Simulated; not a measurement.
# What r²SCAN and CCSD(T) cost for C2F2S

C2F2S (SMILES FC1(F)[C-]=[S+]1) has 5 atoms, and is taken here as neutral and with spin multiplicity 1. A run at the CCSD(T)/def2-TZVP level (161 basis functions) took 45 s, on 2 threads of an Arm Neoverse V1. Every run below took under a minute.

Neighbour distances: C–S 1.67 to 1.82 Å, C–F 1.34 Å, C–C 1.47 Å. Single points, run with an electronic-structure code. Each one ran with 2 threads of an Arm Neoverse V1.
- r²SCAN-D4 (def2-SVP, 74 functions; no search from other starts): 1.1 s; energy −673.45968 hartree
- HF (STO-3G, 29 functions): 0.10 s; energy −663.89992 hartree

No cost ratio is given, since the runs differ in settings.

Another geometry was used too. Neighbour distances: C–S 1.74 to 1.80 Å, C–F 1.34 Å, C–C 1.47 Å. Single point, computed with an electronic-structure code. Settings: def2-TZVP (161 functions). CCSD(T) (9 frozen orbitals) took 45 s on 2 threads of an Arm Neoverse V1. Result: energy −673.14749 hartree, correlation energy −1.01962 hartree.

The CCSD(T)/def2-TZVP run was launched with `dft run input.yaml --threads 2 --pin off --max-ram 4350MiB --events-out events.jsonl --progress --plain --runs-dir runs`.

Times are wall-clock times, each measured once on a host shared with other jobs, which makes it rough. The times of the program are those of a development build of December 2026. Unless noted, its times include a search for a lower state from other starts. The results hold for the settings shown, and need not be converged.
